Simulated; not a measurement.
# What PBE and CCSD(T) cost for CH4AlN

CH4AlN has 7 atoms, and is taken here as neutral and with spin multiplicity 1. A run at the CCSD(T)/def2-TZVPP level (160 basis functions) took 15 s, on 2 threads of an Arm Neoverse V2. Every run below took under a minute.

Neighbour distances include: Al–N 1.99 Å, Al–C 1.76 Å, C–N 1.53 Å, Al–H 1.57 Å. Single points, run with an electronic-structure code. Settings: def2-TZVPP (160 functions). Hardware for each run: 2 threads of an Arm Neoverse V2.

| Method | Energy (hartree) | Correlation energy (hartree) | HOMO–LUMO gap (eV) | Wall time | Notes |
| --- | --- | --- | --- | --- | --- |
| PBE-D4 | −337.38722 | – | – | 1.4 s |  |
| r²SCAN-D4 | −337.55585 | – | – | 3.1 s |  |
| B3LYP-D4 | −337.67224 | – | – | 1.9 s |  |
| PBE0-D4 | −337.41290 | – | 4.50 | 1.8 s |  |
| ωB97M-V | −337.57837 | – | – | 6.0 s |  |
| CCSD(T) | −337.00679 | −0.51065 | – | 15 s | 7 frozen orbitals |

At the same numerical settings on the same kind of machine, r²SCAN-D4 took about 2.3 times as long as PBE-D4, ωB97M-V about 4.5 times and CCSD(T) about 11 times.

The CCSD(T) run was launched with `dft run in.yaml --threads 2 --pin off --events-out ev --progress --plain --max-ram 4352MiB`.

Times are wall-clock times, each measured once on a host shared with other jobs, which makes it rough. The program was a development build of December 2026, and later builds may differ in speed. Unless noted, its times include a search for a lower state from other starts. The results hold for the settings shown, and need not be converged.
